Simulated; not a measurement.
The cost of calculations on Pb31S33

The system is a supercell of composition Pb31S33 with a charge of +1 per cell. A run at the HSE06 level (64 atoms, 1×1×1 shifted k mesh) needed 63 s, on one NVIDIA GB200 GPU and 8 threads of an Arm Neoverse V2. Every run below took under five minutes.

Cell: 64 atoms, edges of 11.800 Å, angles of 90°, 25.67 Å³ per atom. Single point with forces, populations and analysis of states, computed with an electronic-structure code. Settings: plane waves to 420 eV with PAW; a 1×1×1 shifted k mesh; spin-polarised; symmetry off. HSE06 took 63 s on one NVIDIA GB200 GPU and 8 threads of an Arm Neoverse V2. Result: largest force 0.387 eV/Å.

At one k point in this cell, the results of HSE06 may be off.

Starting cell: 64 atoms, edges of 11.800 Å, angles of 90°, 25.67 Å³ per atom. Its atoms' positions may differ from those above. Relaxation of the atoms, run with an electronic-structure code. Further output: populations. Settings: plane waves to 420 eV with PAW; a 1×1×1 shifted k mesh; spin-polarised; symmetry off. PBEsol took 15 s on one NVIDIA GB200 GPU and 8 threads of an Arm Neoverse V2. Result: gap 0.17 eV, net moment 1.00 μB.

The HSE06 run was launched with:
    dft run in.yaml --threads 8 --pin off --max-ram 118750MiB --runs-dir r --events-out ev --progress --plain --backend cuda --devices 0, --max-vram 170GiB

Each time is the wall time of a single run on a shared host, where other jobs can slow it. Other jobs may have used the GPU too. The program was a development build of December 2026, and later builds may differ in speed. With spin, its times can include a search for a lower state. Gaps lie between the cell's highest filled and lowest empty level on the k mesh. Results belong to these settings; their convergence is not shown here.
